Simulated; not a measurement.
# How long does CCSD(T) take for GeH2S2Cl2?

GeH2S2Cl2 (SMILES [SH][Ge]([SH])([Cl])[Cl]) has 7 atoms, and is taken here as neutral and with spin multiplicity 1. A run at the CCSD(T)/def2-TZVPP level (244 basis functions) took 3.5 min, on 4 threads of an Arm Neoverse V1. Every run below took under five minutes.

Neighbour distances: Ge–Cl 2.14 Å, Ge–S 2.19 Å, S–H 1.34 Å. Single points, run with an electronic-structure code. Each one ran with 4 threads of an Arm Neoverse V1.

| Method | Basis | Energy (hartree) | Correlation energy (hartree) | HOMO–LUMO gap (eV) | Dipole (D) | Wall time | Notes |
| --- | --- | --- | --- | --- | --- | --- | --- |
| LDA | def2-TZVPP (244 functions) | −3786.32417 | – | 4.01 | – | 1.6 s |  |
| revPBE-D4 | def2-TZVPP (244 functions) | −3794.74331 | – | 4.20 | – | 2.4 s |  |
| B97M-V | def2-TZVPP (244 functions) | −3794.36926 | – | 4.86 | – | 12 s |  |
| r²SCAN-D4 | def2-TZVPP (244 functions) | −3795.07862 | – | 4.67 | 0.31 | 6.5 s | also forces |
| HSE06-D4 | def2-TZVPP (244 functions) | −3794.33668 | – | 5.60 | – | 5.5 s |  |
| PBE0-D4 | def2-TZVPP (244 functions) | −3794.36621 | – | 6.37 | – | 5.5 s |  |
| r²SCAN0-D4 | def2-TZVPP (244 functions) | −3795.04457 | – | 6.68 | – | 8.5 s |  |
| B2PLYP | def2-TZVPP (244 functions) | −3794.31405 | – | – | – | 7.0 s | 29 frozen orbitals |
| MP2 | def2-QZVPP (429 functions) | −3792.19790 | −1.30996 | – | – | 23 s | 29 frozen orbitals |
| RPA@PBE | def2-TZVPP (244 functions) | −3792.29930 | −1.58082 | – | – | 6.0 s | 29 frozen orbitals |
| CCSD(T) | def2-TZVPP (244 functions) | −3791.87885 | −1.08010 | – | – | 3.5 min | 29 frozen orbitals |

At the same numerical settings on the same kind of machine, B2PLYP/def2-TZVPP took about 4.5 times as long as LDA/def2-TZVPP, RPA@PBE/def2-TZVPP about 3.9 times and CCSD(T)/def2-TZVPP about 140 times. No ratio to LDA/def2-TZVPP is drawn for r²SCAN-D4/def2-TZVPP or MP2/def2-QZVPP, since the runs differ in settings.

The CCSD(T)/def2-TZVPP run was launched with `dft run in.yaml --threads 4 --pin off --events-out ev --progress --plain --max-ram 10444MiB`.

Times are wall-clock times, each measured once on a shared host, where other jobs can slow it. The times of the program are those of a development build of December 2026. Unless noted, its times include a search for a lower state from other starts. The results hold for the settings shown, and need not be converged.
